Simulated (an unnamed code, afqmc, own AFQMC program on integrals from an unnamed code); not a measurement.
# How long for B2H2?

B2H2 has 4 atoms, and is taken here as neutral and with spin multiplicity 5, which need not be its ground state.

Neighbour distances: B–B 1.59 Å, B–H 1.20 Å. Single points, run with the unnamed code.

| Method | Basis | Energy (hartree) | Correlation energy (hartree) | Wall time | Hardware | Notes |
| --- | --- | --- | --- | --- | --- | --- |
| PBE | cc-pVDZ (38 functions) | −50.44756 | – | 1.1 s | 1 thread, AMD EPYC 7R13 (Zen 3) | unrestricted |
| revPBE | cc-pVDZ (38 functions) | −50.53076 | – | 1.1 s | 1 thread, AMD EPYC 7R13 (Zen 3) | unrestricted |
| r²SCAN | cc-pVDZ (38 functions) | −50.51460 | – | 2.0 s | 1 thread, AMD EPYC 7R13 (Zen 3) | unrestricted |
| HF | cc-pVDZ (38 functions) | −50.23649 | – | 0.18 s | 1 thread, AMD EPYC 7R13 (Zen 3) | unrestricted |
| B3LYP | cc-pVDZ (38 functions) | −50.53717 | – | 1.2 s | 1 thread, AMD EPYC 7R13 (Zen 3) | unrestricted |
| PBE0 | cc-pVDZ (38 functions) | −50.46372 | – | 0.97 s | 1 thread, AMD EPYC 7R13 (Zen 3) | unrestricted |
| ωB97M-V | cc-pVDZ (38 functions) | −50.48498 | – | 4.2 s | 1 thread, AMD EPYC 7R13 (Zen 3) | unrestricted |
| B2PLYP | cc-pVDZ (38 functions) | −50.46051 | – | 1.0 s | 1 thread, AMD EPYC 7R13 (Zen 3) | 2 frozen orbitals; unrestricted |
| MP2 | cc-pVDZ (38 functions) | −50.33670 | −0.10021 | 1.2 s | 1 thread, Arm Neoverse N1 | no frozen orbitals; unrestricted |
| RPA@PBE | cc-pVDZ (38 functions) | −50.46437 | −0.24790 | 2.0 s | 1 thread, AMD EPYC 7R13 (Zen 3) | 2 frozen orbitals; unrestricted |
| SC-NEVPT2(4,10) | cc-pVDZ (38 functions) | −50.33748 | – | 14 s | 1 thread, Arm Neoverse N1 | restricted open-shell; also forces |
| CCSD(T) | cc-pVDZ (38 functions) | −50.36533 | −0.12884 | 1.2 s | 1 thread, AMD EPYC 7R13 (Zen 3) | 2 frozen orbitals; unrestricted |
| CCSD(T) | def2-QZVPP (174 functions) | −50.41225 | −0.15854 | 6.0 s | 1 × NVIDIA H100 + 1 thread, AMD EPYC 7R13 (Zen 3) | 2 frozen orbitals; unrestricted |
| CCSDT(Q) | cc-pVDZ (38 functions) | −50.36647 | −0.12998 | 7.0 s | 1 thread, AMD EPYC 7R13 (Zen 3) | 2 frozen orbitals; unrestricted |
| CCSDTQ | cc-pVDZ (38 functions) | −50.36648 | −0.13000 | 22 s | 1 × NVIDIA H100 + 2 threads, AMD EPYC 7R13 (Zen 3) | 2 frozen orbitals; unrestricted |
| full CI | 6-31G (22 functions) | −50.29232 | – | 48 s | 1 thread, Arm Neoverse N1 | 2 frozen orbitals; restricted open-shell |

No ratio to PBE/cc-pVDZ is drawn for the higher levels, because of different hardware or settings or searches for a lower state. CCSDTQ/cc-pVDZ lies 1.15 millihartree below CCSD(T)/cc-pVDZ.

The geometry is the same as above. Single point, run with afqmc (an in-house AFQMC program). Settings: cc-pVTZ (88 functions); unrestricted; 8 correlated electrons; integrals made beforehand. AFQMC/CISD (phaseless, with the CISD trial state; statistical error 0.17 millihartree) result: energy −50.40337 hartree.

The AFQMC/CISD/cc-pVTZ run was launched with `afqmc ham --method phaseless --trial cisd --walkers 800 --populations 20 --least-time 60 --time-step 0.005 --steps-per-block 50 --equilibration-blocks 28 --max-blocks 4000 --target-error 0.00017 --factor-cut 1e-05 --start spin_pure --seed 7686 --release-times 0.24,0.51,0.99,1.62,2.4 --release-step 0.03 --release-every 3 --taylor-order 6`.

Times are wall-clock times, each measured once on a host shared with other jobs, which makes it rough. Other jobs may have used the GPU too. The unnamed code was a development build of December 2026, and later builds may differ in speed. Unless noted, its times include a search for a lower state from other starts. Results belong to these settings; their convergence is not shown here.
